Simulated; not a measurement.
# In2SbS3I: results and run times by method

The system is a crystal of composition In2SbS3I. A run at the r²SCAN level (7 atoms, 6×4×4 k mesh) needed 1.8 min, on 1 thread of an Arm Neoverse V1.

Cell: 7 atoms, space group Pm, edges of 5.007, 7.352 and 7.671 Å, angles of 90°, 106.1° and 90°, 38.77 Å³ per atom. Single points with forces and stress, computed with an electronic-structure code. Settings: a 6×4×4 k mesh; no spin polarisation. Each one ran with 1 thread of an Arm Neoverse V1.
- PBE (plane waves to 420 eV with PAW; also bands on a path, DOS, Bader charges, populations and fields on a grid): 8.1 min; gap 1.25 eV, pressure 0.0 GPa, largest force 0.012 eV/Å
- r²SCAN (plane waves to 500 eV with PAW): 1.8 min; gap 1.50 eV, pressure −1.1 GPa, largest force 0.310 eV/Å

No ratio is drawn from the two times, since the runs differ in settings.

The r²SCAN run was launched with `dft run input.yaml --threads 1 --pin off --max-ram 2560MiB --backend cpu --events-out ev --progress --plain --runs-dir out`.

Times are wall-clock times, each measured once on a shared host, where other jobs can slow it. The times of the program are those of a development build of December 2026. Gaps are read on the k mesh, which can miss the band edges. Results belong to these settings; their convergence is not shown here.
